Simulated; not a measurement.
# C2H5F2GaO: results and run times by method

C2H5F2GaO (SMILES OC[CH2][Ga]([F])[F]) has 11 atoms, and is taken here as neutral and with spin multiplicity 1. A run at the CCSD(T)/def2-SVP level (127 basis functions) took 12 s, on 2 threads of an Intel Xeon 6975P-C (Granite Rapids). Every run below took under a minute.

Neighbour distances include: Ga–F 1.75 Å, Ga–C 1.94 Å, C–O 1.40 Å, C–C 1.52 Å. Single points, computed with an electronic-structure code. Hardware for each run: 2 threads of an Intel Xeon 6975P-C (Granite Rapids).

| Method | Basis | Energy (hartree) | Correlation energy (hartree) | Wall time | Notes |
| --- | --- | --- | --- | --- | --- |
| MP2 | def2-TZVPP (273 functions) | −2277.18818 | −1.31026 | 5.7 s | 14 frozen orbitals |
| CCSD(T) | def2-SVP (127 functions) | −2276.29074 | −1.09824 | 12 s | 14 frozen orbitals |

No cost ratio is given, since the runs differ in settings.

Another geometry was used too. Neighbour distances include: Ga–F 1.76 Å, Ga–C 2.04 Å, C–O 1.41 Å, C–C 1.52 Å. Single point, run with an electronic-structure code. Settings: def2-SVP (127 functions); no search from other starts. r²SCAN-D4 took 1.3 s on 2 threads of an Intel Xeon 6975P-C (Granite Rapids). Result: energy −2278.36673 hartree, HOMO–LUMO gap 5.14 eV.

The CCSD(T)/def2-SVP run was launched with `dft run input.yaml --threads 2 --pin off --max-ram 6090MiB --events-out events.jsonl --progress --plain --runs-dir runs`.

Each time is the wall time of a single run on a shared host, where other jobs can slow it. The program was a development build of December 2026, and later builds may differ in speed. Unless noted, its times include a search for a lower state from other starts. Results belong to these settings; their convergence is not shown here.
